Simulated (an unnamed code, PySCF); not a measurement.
What r²SCAN and CCSD(T) cost for C3H4F4

C3H4F4 (SMILES CC(F)(F)C(F)F) has 11 atoms, and is taken here as neutral and with spin multiplicity 1. A run at the CCSD(T)/def2-SVP level (118 basis functions) finished in 35 s in the unnamed code, on 2 threads of an Arm Neoverse V2.

Neighbour distances: C–F 1.34 to 1.36 Å, C–C 1.50 to 1.53 Å, C–H 1.10 Å. Single points, computed with the unnamed code. Hardware for each run: 2 threads of an Arm Neoverse V2.

Method   Basis                       Energy (hartree)  Correlation energy (hartree)  Wall time  Notes
MP2      def2-TZVPP (273 functions)  −515.40887        −1.48800                      9.9 s      7 frozen orbitals
CCSD(T)  def2-SVP (118 functions)    −514.49427        −1.20372                      35 s       7 frozen orbitals

No cost ratio is given, since the runs differ in settings.

Neighbour distances: C–F 1.34 to 1.36 Å, C–C 1.50 to 1.53 Å, C–H 1.10 Å. NMR calculation with field gradients, computed with PySCF 2.14.0 (with in-house routines). Settings: pcSseg-1 (139 functions); density fitting; continuum solvent, chloroform; WP04. Result: mean C shielding 85.2 ppm, mean H shielding 28.68 ppm, HOMO–LUMO gap 10.76 eV.

Another geometry was used too. Neighbour distances: C–F 1.35 to 1.36 Å, C–C 1.51 to 1.55 Å, C–H 1.09 to 1.10 Å. Single point, run with the unnamed code. Settings: def2-SVP (118 functions); no search from other starts. r²SCAN-D4 took 2.6 s on 2 threads of an Arm Neoverse V2. Result: energy −515.47459 hartree, HOMO–LUMO gap 9.48 eV.

The CCSD(T)/def2-SVP run was launched with:
    dft run input.yaml --threads 2 --pin off --max-ram 5220MiB --events-out events.jsonl --progress --plain --runs-dir runs

Each time is the wall time of a single run on a host shared with other jobs, which makes it rough. The unnamed code was a development build of December 2026, and later builds may differ in speed. Unless noted, its times include a search for a lower state from other starts. The results hold for the settings shown, and need not be converged.
